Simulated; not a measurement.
What PBE and CCSD(T) cost for Be4

Be4 has 4 atoms, and is taken here as neutral and with spin multiplicity 5, which need not be its ground state. A run at the CCSD(T)/def2-TZVPP level (76 basis functions) finished in 2.8 s, on 4 threads of an Arm Neoverse V1, building on an earlier run.

Neighbour distances: Be–Be 2.02 to 2.03 Å. Single points, run with an electronic-structure code. Settings: unrestricted; no search from other starts. Each one ran with 4 threads of an Arm Neoverse V1.

Method   Basis                      Energy (hartree)  Correlation energy (hartree)  Wall time  Notes
PBE      def2-TZVP (76 functions)   −58.63516         –                             0.55 s     started from an earlier run
revPBE   def2-TZVP (76 functions)   −58.75710         –                             0.55 s     started from an earlier run
r²SCAN   def2-TZVP (76 functions)   −58.72455         –                             1.2 s      started from an earlier run
HF       STO-3G (20 functions)      −57.50030         –                             0.10 s
BHLYP    def2-TZVP (76 functions)   −58.71541         –                             1.3 s      started from an earlier run
HSE06    def2-TZVP (76 functions)   −58.64798         –                             0.65 s     started from an earlier run
r²SCANh  def2-TZVP (76 functions)   −58.72226         –                             1.2 s      started from an earlier run
B2PLYP   def2-TZVP (76 functions)   −58.68767         –                             1.0 s      no frozen orbitals; started from an earlier run
MP2      def2-TZVP (76 functions)   −58.56456         −0.23047                      0.25 s     no frozen orbitals; started from an earlier run
RPA@PBE  def2-TZVP (76 functions)   −58.83083         −0.51692                      0.75 s     no frozen orbitals; started from an earlier run
CCSD(T)  def2-TZVPP (76 functions)  −58.61880         −0.28470                      2.8 s      no frozen orbitals; started from an earlier run

No ratio to PBE/def2-TZVP is drawn for the higher levels, because of different settings or a start from an earlier run.

The CCSD(T)/def2-TZVPP run was launched with:
    dft run in.yaml --threads 4 --pin off --events-out ev --progress --plain --max-ram 3916MiB

Each time is the wall time of a single run on a host shared with other jobs, which makes it rough. The times of the program are those of a development build of December 2026. The results hold for the settings shown, and need not be converged.
